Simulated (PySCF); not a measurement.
C3H8O3SSi: results and run times by method

C3H8O3SSi (SMILES C=CS(=O)(=O)CO[SiH3]) has 16 atoms, and is taken here as neutral and with spin multiplicity 1. An NMR calculation at the CAM-B3LYP/pcSseg-1 level (190 basis functions) finished in 51 s in PySCF, on 1 thread of an Intel Xeon Platinum 8259CL (Cascade Lake). Every run below took under a minute.

Neighbour distances include: S–O 1.43 to 1.44 Å, C–S 1.80 to 1.84 Å, Si–O 1.64 Å, C–O 1.36 Å. NMR calculation, run with PySCF 2.14.0 (with in-house routines). Settings: pcSseg-1 (190 functions); density fitting; continuum solvent, cyclohexane. CAM-B3LYP took 51 s on 1 thread of an Intel Xeon Platinum 8259CL (Cascade Lake). Result: mean C shielding 57.9 ppm, mean H shielding 26.18 ppm, HOMO–LUMO gap 9.28 eV.

Another geometry was used too. Neighbour distances include: S–O 1.45 to 1.48 Å, C–S 1.77 to 1.86 Å, Si–O 1.66 Å, C–O 1.35 Å. NMR calculation, computed with PySCF 2.14.0 (with in-house routines). Settings: cc-pVDZ (160 functions); density fitting. KT3 took 55 s on 1 thread of an Intel Xeon Platinum 8259CL (Cascade Lake). Result: mean C shielding 85.4 ppm, mean H shielding 26.43 ppm, HOMO–LUMO gap 4.20 eV.

Each time is the wall time of a single run on a host shared with other jobs, which makes it rough. The results hold for the settings shown, and need not be converged.
